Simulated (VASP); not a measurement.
# CaSeO3: results and run times by method

The system is a crystal of composition CaSeO3. A run at the r²SCAN level (20 atoms, 4×3×4 k mesh) took 23 min in VASP, with 1 MPI rank on an Intel Xeon Platinum 8488C (Sapphire Rapids).

Cell: 20 atoms, space group Pnma, edges of 6.429, 8.342 and 5.388 Å, angles of 90°, 14.45 Å³ per atom. Single points with forces, stress and field gradients, computed with VASP 6.6.1. Settings: a 4×3×4 k mesh; no spin polarisation.

| Method | Basis | Gap (eV) | Pressure (GPa) | Largest force (eV/Å) | Wall time | Hardware |
| --- | --- | --- | --- | --- | --- | --- |
| PBE-D4 | PAW (Ca_sv, O, Se), 520 eV | 4.27 | 2.1 | 0.723 | 8.5 min | 1 MPI rank, Intel Xeon Platinum 8375C (Ice Lake) |
| r²SCAN | PAW (Ca_sv, O, Se), 580 eV | 4.66 | 0.1 | 0.024 | 23 min | 1 MPI rank, Intel Xeon Platinum 8488C (Sapphire Rapids) |

No ratio is drawn from the two times, since the runs differ in hardware and settings. The time of r²SCAN includes a first step with PBE, which took 7.0 min.

Each step of the r²SCAN run was launched with `mpirun -np 1 vasp_std > vasp.out`.

Times are wall-clock times, each measured once on a shared host, where other jobs can slow it. Gaps are read on the k mesh, which can miss the band edges. The results hold for the settings shown, and need not be converged.
